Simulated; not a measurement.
How long does MP2 take for SiN2H6?

SiN2H6 has 9 atoms, and is taken here with a charge of +1 and with spin multiplicity 2. A run at the MP2/def2-TZVP level (135 basis functions) needed 2.3 s, on 1 thread of an Intel Xeon Platinum 8488C (Sapphire Rapids). Every run below took under ten seconds.

Neighbour distances: Si–N 1.86 Å, N–N 1.32 Å, Si–H 1.48 Å, N–H 1.02 Å. Single points, computed with an electronic-structure code. Settings: def2-TZVP (135 functions); unrestricted. Hardware for each run: 1 thread of an Intel Xeon Platinum 8488C (Sapphire Rapids).

Method  Energy (hartree)  Correlation energy (hartree)  Wall time  Notes
PBE     −402.06794        –                             2.9 s
r²SCAN  −402.26480        –                             5.1 s
HF      −401.10979        –                             1.6 s
B3LYP   −402.38326        –                             3.9 s
MP2     −401.61293        −0.50314                      2.3 s      7 frozen orbitals

No ratio to PBE is drawn for r²SCAN, B3LYP or MP2, because of searches for a lower state.

The MP2 run was launched with:
    dft run input.yaml --threads 1 --pin off --max-ram 3480MiB --events-out events.jsonl --progress --plain --runs-dir runs

Each time is the wall time of a single run on a shared host, where other jobs can slow it. The program was a development build of December 2026, and later builds may differ in speed. Unless noted, its times include a search for a lower state from other starts. Results belong to these settings; their convergence is not shown here.
